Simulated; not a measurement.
# CH7SSi: results and run times by method

CH7SSi has 10 atoms, and is taken here with a charge of +1 and with spin multiplicity 1. A run at the CCSD(T)/def2-TZVPP level (213 basis functions) took 1.8 min, on 2 threads of an Arm Neoverse N1.

Neighbour distances include: Si–S 2.30 Å, C–S 1.79 Å, S–H 1.35 to 1.37 Å, Si–H 1.52 Å. Single points, computed with an electronic-structure code. Settings: def2-TZVPP (213 functions). Each one ran with 2 threads of an Arm Neoverse N1.

| Method | Energy (hartree) | Correlation energy (hartree) | HOMO–LUMO gap (eV) | Wall time | Notes |
| --- | --- | --- | --- | --- | --- |
| PBE-D4 | −729.28759 | – | – | 4.1 s |  |
| r²SCAN-D4 | −729.58093 | – | – | 8.5 s |  |
| B3LYP-D4 | −729.71863 | – | – | 5.5 s |  |
| PBE0-D4 | −729.35303 | – | 4.66 | 6.0 s |  |
| ωB97M-V | −729.57292 | – | – | 18 s |  |
| CCSD(T) | −728.64360 | −0.57022 | – | 1.8 min | 11 frozen orbitals |

With matching settings and hardware, r²SCAN-D4 took about 2.1 times as long as PBE-D4, ωB97M-V about 4.4 times and CCSD(T) about 26 times.

The CCSD(T) run was launched with `dft run in.yaml --threads 2 --pin off --events-out ev --progress --plain --max-ram 4352MiB`.

Times are wall-clock times, each measured once on a host shared with other jobs, which makes it rough. The times of the program are those of a development build of December 2026. Unless noted, its times include a search for a lower state from other starts. The results hold for the settings shown, and need not be converged.
